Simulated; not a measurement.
# The cost of calculations on C2H8CaSi

C2H8CaSi has 12 atoms, and is taken here as neutral and with spin multiplicity 1. A run at the r²SCAN-D4/def2-SVP level (110 basis functions) needed 2.9 s, on 2 threads of an Arm Neoverse V2. Every run below took under ten seconds.

Neighbour distances: Ca–Si 2.77 Å, Si–C 1.92 Å, Si–H 1.52 to 1.54 Å, C–H 1.08 to 1.10 Å. Single points, run with an electronic-structure code. Each run used 2 threads of an Arm Neoverse V2.
- r²SCAN-D4 (def2-SVP, 110 functions; no search from other starts): 2.9 s; energy −1047.67551 hartree
- HF (STO-3G, 40 functions): 0.16 s; energy −1034.99516 hartree

No ratio is drawn from the two times, since the runs differ in settings.

The r²SCAN-D4/def2-SVP run was launched with `dft run input.yaml --threads 2 --pin off --max-ram 4350MiB --events-out events.jsonl --progress --plain --runs-dir runs`.

Times are wall-clock times, each measured once on a shared host, where other jobs can slow it. The times of the program are those of a development build of December 2026. Unless noted, its times include a search for a lower state from other starts. The results hold for the settings shown, and need not be converged.
